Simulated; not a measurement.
The cost of calculations on Al7F6

Al7F6 has 13 atoms, and is taken here with a charge of −1 and with spin multiplicity 1. A run at the PBE0-D4/def2-TZVP level (445 basis functions) finished in 31 s, on 4 threads of an Arm Neoverse V2.

Neighbour distances: Al–Al 2.73 to 2.92 Å, Al–F 1.81 to 2.05 Å. Single points, computed with an electronic-structure code. Settings: def2-TZVP (445 functions); no search from other starts. Each one ran with 4 threads of an Arm Neoverse V2.

Method   Energy (hartree)  HOMO–LUMO gap (eV)  Wall time  Notes
PBE-D4   −2295.48026       0.93                13 s       started from an earlier run
B97M-V   −2296.32801       1.09                47 s       started from an earlier run
PBE0-D4  −2295.59601       2.08                31 s

No ratio to PBE-D4 is drawn for B97M-V or PBE0-D4, because of different settings or a start from an earlier run.

The PBE0-D4 run was launched with:
    dft run in.yaml --threads 4 --pin off --events-out ev --progress --plain --max-ram 6963MiB

Each time is the wall time of a single run on a shared host, where other jobs can slow it. The times of the program are those of a development build of December 2026. The results hold for the settings shown, and need not be converged.
